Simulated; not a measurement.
# The cost of calculations on LiSi64

The system is a supercell of composition LiSi64 with a charge of +1 per cell. A run at the HSE06 level (65 atoms, 1×1×1 shifted k mesh) took 11 s, on one NVIDIA GB200 GPU and 8 threads of an Arm Neoverse V2. Every run below took under a minute.

Cell: 65 atoms, edges of 10.866 Å, angles of 90°, 19.74 Å³ per atom. Single points with forces, populations and analysis of states, computed with an electronic-structure code. Settings: a 1×1×1 shifted k mesh; no spin polarisation; symmetry off.
- LDA (plane waves to 420 eV with PAW): 4.1 s on one NVIDIA H100 GPU and 2 threads of an AMD EPYC 7R13 (Zen 3); gap 1.07 eV, largest force 0.048 eV/Å
- PBE (plane waves to 420 eV with PAW): 3.6 s on one NVIDIA H100 GPU and 2 threads of an AMD EPYC 7R13 (Zen 3); gap 1.18 eV, largest force 0.021 eV/Å
- r²SCAN (plane waves to 500 eV with PAW): 7.7 s on one NVIDIA H100 GPU and 2 threads of an AMD EPYC 7R13 (Zen 3); gap 1.40 eV, largest force 0.041 eV/Å
- HSE06 (plane waves to 420 eV with PAW): 11 s on one NVIDIA GB200 GPU and 8 threads of an Arm Neoverse V2; gap 1.81 eV, largest force 0.070 eV/Å
- PBE0 (plane waves to 420 eV with PAW): 27 s on one NVIDIA H100 GPU and 2 threads of an AMD EPYC 7R13 (Zen 3); gap 2.50 eV, largest force 0.076 eV/Å

No ratio to PBE is drawn for r²SCAN, HSE06 or PBE0, because of different hardware or settings or a GPU on a shared host. The gap is 0.63 eV wider with HSE06 than with PBE.

Starting cell: 65 atoms, edges of 10.866 Å, angles of 90°, 19.74 Å³ per atom. Its atoms' positions may differ from those above. Relaxation of the atoms, run with an electronic-structure code. Further output: populations and analysis of states. Settings: plane waves to 420 eV with PAW; a 1×1×1 shifted k mesh; no spin polarisation; symmetry off. HSE06 took 12 s on one NVIDIA GB200 GPU and 8 threads of an Arm Neoverse V2. Result: gap 1.81 eV.

The HSE06 (single point) run was launched with `dft run in.yaml --threads 8 --pin off --max-ram 118750MiB --runs-dir r --events-out ev --progress --plain --backend cuda --devices 0, --max-vram 170GiB`.

Times are wall-clock times, each measured once on a host shared with other jobs, which makes it rough. Other jobs may have used the GPU too. The times of the program are those of a development build of December 2026. Gaps lie between the cell's highest filled and lowest empty level on the k mesh. Results belong to these settings; their convergence is not shown here.
